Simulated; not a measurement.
What HF and r²SCAN cost for CH9BSi2

CH9BSi2 (SMILES [BH3-][SiH+][SiH2]C) has 13 atoms, and is taken here as neutral and with spin multiplicity 1. A run at the r²SCAN-D4/def2-SVP level (109 basis functions) needed 5.2 s, on 2 threads of an Intel Xeon at 2.5 GHz (Skylake/Cascade Lake).

Neighbour distances include: Si–Si 2.33 Å, Si–C 1.90 Å, B–Si 1.96 Å, Si–H 1.48 to 1.49 Å. Single points, run with an electronic-structure code. Hardware for each run: 2 threads of an Intel Xeon at 2.5 GHz (Skylake/Cascade Lake).

Method     Basis                     Energy (hartree)  Wall time  Notes
r²SCAN-D4  def2-SVP (109 functions)  −646.94797        5.2 s      no search from other starts
HF         STO-3G (37 functions)     −638.17473        1.1 s

No cost ratio is given, since the runs differ in settings.

The r²SCAN-D4/def2-SVP run was launched with:
    dft run input.yaml --threads 2 --pin off --max-ram 4350MiB --events-out events.jsonl --progress --plain --runs-dir runs

Times are wall-clock times, each measured once on a shared host, where other jobs can slow it. The program was a development build of December 2026, and later builds may differ in speed. Unless noted, its times include a search for a lower state from other starts. The results hold for the settings shown, and need not be converged.
